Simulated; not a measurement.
# Timings for Si127SbH: PBE, HSE06 and more

The system is a supercell of composition Si127SbH with a charge of −1 per cell. A run at the HSE06 level (129 atoms, 1×1×1 shifted k mesh) needed 2.0 min, on one NVIDIA H100 GPU and 4 threads of an AMD EPYC 7R13 (Zen 3), building on an earlier run.

Cell: 129 atoms, edges of 15.471 Å, angles of 60°, 20.30 Å³ per atom. Single points with forces, run with an electronic-structure code. Settings: spin-polarised; total moment held. Hardware for each run: one NVIDIA H100 GPU and 4 threads of an AMD EPYC 7R13 (Zen 3).
- PBE (plane waves to 420 eV with PAW (an earlier set); 2×2×2 shifted mesh; started from an earlier run; also populations, field gradients and analysis of states): 36 s; no gap, largest force 0.099 eV/Å, net moment 1.00 μB
- r²SCAN (plane waves to 500 eV with PAW (an earlier set); 2×2×2 shifted mesh): 15 s; no gap, largest force 0.329 eV/Å, net moment 1.00 μB
- HSE06 (plane waves to 420 eV with PAW (an earlier set); 1×1×1 shifted mesh; started from an earlier run; also populations, field gradients and analysis of states): 2.0 min; largest force 0.271 eV/Å

No ratio to PBE is drawn for r²SCAN or HSE06, since the runs differ in settings. At one k point in this cell, the results of HSE06 may be off.

Each time is the wall time of a single run on a host shared with other jobs, which makes it rough. Other jobs may have used the GPU too. The times of the program are those of a development build of December 2026. With spin, its times can include a search for a lower state. Results belong to these settings; their convergence is not shown here.
